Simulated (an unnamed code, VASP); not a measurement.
Na2ZnF4: results and run times by method

The system is a crystal of composition Na2ZnF4. A relaxation of cell and atoms at the r²SCAN+rVV10 level (7 atoms, 4×4×8 k mesh) took 99 min in VASP, with 1 MPI rank on an AMD EPYC (Zen 5).

Starting cell: 7 atoms, space group P4/mmm, edges of 5.692, 5.692 and 3.031 Å, angles of 90°, 14.03 Å³ per atom. Relaxation of cell and atoms, computed with VASP 6.6.1. Settings: plane waves to 660 eV with PAW (F, Na_pv, Zn); a 4×4×8 k mesh; no spin polarisation. r²SCAN+rVV10 took 99 min with 1 MPI rank on an AMD EPYC (Zen 5). Result: relaxed volume 13.15 Å³/atom, gap 3.74 eV.

The time of r²SCAN+rVV10 includes a first relaxation with PBE, which took 20 min.

Starting cell: 7 atoms, space group P1, edges of 5.728, 5.817 and 3.005 Å, angles of 90.5°, 89.1° and 91.1°, 14.30 Å³ per atom. Relaxation of cell and atoms, computed with the unnamed code. Settings: plane waves to 420 eV with PAW; a 4×4×6 k mesh; no spin polarisation; PBEsol. Result: relaxed volume 14.46 Å³/atom, gap 4.49 eV.

Each step of the r²SCAN+rVV10 run was launched with:
    mpirun -np 1 vasp_std > vasp.out

Times are wall-clock times, each measured once on a shared host, where other jobs can slow it. Gaps are read on the k mesh, which can miss the band edges. The results hold for the settings shown, and need not be converged.
